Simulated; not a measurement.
# C5H6Br2: results and run times by method

C5H6Br2 (SMILES C=C(C)C(Br)=CBr) has 13 atoms, and is taken here as neutral and with spin multiplicity 1. A run at the r²SCAN-D4/def2-SVP level (164 basis functions) took 3.3 s, on 4 threads of an Arm Neoverse V1. Every run below took under ten seconds.

Neighbour distances: C–Br 1.88 to 1.91 Å, C–C 1.33 to 1.50 Å, C–H 1.08 to 1.09 Å. Single points, computed with an electronic-structure code. Hardware for each run: 4 threads of an Arm Neoverse V1.

| Method | Basis | Energy (hartree) | Wall time | Notes |
| --- | --- | --- | --- | --- |
| r²SCAN-D4 | def2-SVP (164 functions) | −5341.51269 | 3.3 s | no search from other starts |
| HF | STO-3G (67 functions) | −5279.78735 | 0.42 s |  |

No ratio is drawn from the two times, since the runs differ in settings.

The r²SCAN-D4/def2-SVP run was launched with `dft run input.yaml --threads 4 --pin off --max-ram 7830MiB --events-out events.jsonl --progress --plain --runs-dir runs`.

Each time is the wall time of a single run on a shared host, where other jobs can slow it. The times of the program are those of a development build of December 2026. Unless noted, its times include a search for a lower state from other starts. Results belong to these settings; their convergence is not shown here.
